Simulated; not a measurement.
Timings for ZnSiH3OBr: LDA, CCSD(T) and more

ZnSiH3OBr (SMILES [ZnH][O][SiH2]Br) has 7 atoms, and is taken here as neutral and with spin multiplicity 1. A run at the CCSD(T)/def2-TZVPP level (227 basis functions) took 2.8 min, on 4 threads of an Arm Neoverse V1. Every run below took under five minutes.

Neighbour distances include: Si–Br 2.26 Å, Zn–O 1.80 Å, Si–O 1.60 Å, Zn–H 1.51 Å. Single points, run with an electronic-structure code. Each one ran with 4 threads of an Arm Neoverse V1.

Method      Basis                       Energy (hartree)  Correlation energy (hartree)  HOMO–LUMO gap (eV)  Dipole (D)  Wall time  Notes
LDA         def2-TZVPP (227 functions)  −4712.06234       –                             5.48                –           1.2 s
BLYP-D4     def2-TZVPP (227 functions)  −4720.33329       –                             5.51                –           2.0 s
B97M-V      def2-TZVPP (227 functions)  −4719.31385       –                             6.08                –           9.5 s
r²SCAN-D4   def2-TZVPP (227 functions)  −4720.13945       –                             6.30                1.42        5.0 s      also forces
HSE06-D4    def2-TZVPP (227 functions)  −4719.47243       –                             7.02                –           4.1 s
PBE0-D4     def2-TZVPP (227 functions)  −4719.47992       –                             7.78                –           3.7 s
r²SCANh-D4  def2-TZVPP (227 functions)  −4720.11662       –                             7.09                –           6.0 s
B2PLYP      def2-TZVPP (227 functions)  −4719.39749       –                             –                   –           6.5 s      24 frozen orbitals
MP2         def2-QZVPP (406 functions)  −4717.55713       −1.52712                      –                   –           19 s       24 frozen orbitals
RPA@PBE     def2-TZVPP (227 functions)  −4717.48117       −1.64215                      –                   –           4.6 s      24 frozen orbitals
CCSD(T)     def2-TZVPP (227 functions)  −4717.08087       −1.15558                      –                   –           2.8 min    24 frozen orbitals

At the same numerical settings on the same kind of machine, B2PLYP/def2-TZVPP took about 5.4 times as long as LDA/def2-TZVPP, RPA@PBE/def2-TZVPP about 3.8 times and CCSD(T)/def2-TZVPP about 140 times. No ratio to LDA/def2-TZVPP is drawn for r²SCAN-D4/def2-TZVPP or MP2/def2-QZVPP, since the runs differ in settings.

The CCSD(T)/def2-TZVPP run was launched with:
    dft run in.yaml --threads 4 --pin off --events-out ev --progress --plain --max-ram 10444MiB

Times are wall-clock times, each measured once on a shared host, where other jobs can slow it. The times of the program are those of a development build of December 2026. Unless noted, its times include a search for a lower state from other starts. The results hold for the settings shown, and need not be converged.
